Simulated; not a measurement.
# CaMgS2 at 2 levels of theory: results, times and hardware

The system is a periodic cell of composition CaMgS2. A run at the HSE06 level (64 atoms, 1×1×1 shifted k mesh) finished in 30 s, on one NVIDIA GB300 GPU and 8 threads of an Arm Neoverse V2. Every run below took under a minute.

Cell: 64 atoms, space group P4/nmm, edges of 10.860 Å, angles of 90°, 20.01 Å³ per atom. Single point with forces, populations and analysis of states, run with an electronic-structure code. Settings: plane waves to 420 eV with PAW; a 1×1×1 shifted k mesh; no spin polarisation; symmetry off. HSE06 took 30 s on one NVIDIA GB300 GPU and 8 threads of an Arm Neoverse V2. Result: gap 4.05 eV, largest force 0.071 eV/Å.

Starting cell: 64 atoms, space group P1, edges of 10.815 Å, angles of 90°, 19.77 Å³ per atom. Relaxation of the atoms and part of the cell, run with an electronic-structure code. Further output: populations. Settings: plane waves to 420 eV with PAW; a 1×1×1 shifted k mesh; no spin polarisation; symmetry off. PBEsol took 10 s on one NVIDIA GB300 GPU and 8 threads of an Arm Neoverse V2. Result: relaxed volume 20.01 Å³/atom, gap 2.87 eV.

The HSE06 run was launched with `dft run in.yaml --threads 8 --pin off --max-ram 118750MiB --runs-dir r --events-out ev --progress --plain --backend cuda --devices 0,`.

Times are wall-clock times, each measured once on a host shared with other jobs, which makes it rough. Other jobs may have used the GPU too. The times of the program are those of a development build of December 2026. Gaps are read on the k mesh, which can miss the band edges. Results belong to these settings; their convergence is not shown here.
